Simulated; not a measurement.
# How long does r²SCAN take for C6H4BF?

C6H4BF (SMILES C#CC1=CC=C(F)B1) has 12 atoms, and is taken here as neutral and with spin multiplicity 1. A run at the r²SCAN-D4/def2-SVP level (132 basis functions) took 7.6 s, on 2 threads of an Intel Xeon at 2.5 GHz (Skylake/Cascade Lake).

Neighbour distances include: C–F 1.35 Å, C–C 1.20 to 1.47 Å, B–C 1.57 to 1.59 Å, C–H 1.05 to 1.08 Å. Single points, computed with an electronic-structure code. Hardware for each run: 2 threads of an Intel Xeon at 2.5 GHz (Skylake/Cascade Lake).
- r²SCAN-D4 (def2-SVP, 132 functions; no search from other starts): 7.6 s; energy −355.13011 hartree, HOMO–LUMO gap 1.20 eV
- HF (STO-3G, 44 functions): 1.8 s; energy −349.00650 hartree

No cost ratio is given, since the runs differ in settings.

The r²SCAN-D4/def2-SVP run was launched with `dft run input.yaml --threads 2 --pin off --max-ram 5220MiB --events-out events.jsonl --progress --plain --runs-dir runs`.

Each time is the wall time of a single run on a host shared with other jobs, which makes it rough. The times of the program are those of a development build of December 2026. Unless noted, its times include a search for a lower state from other starts. The results hold for the settings shown, and need not be converged.
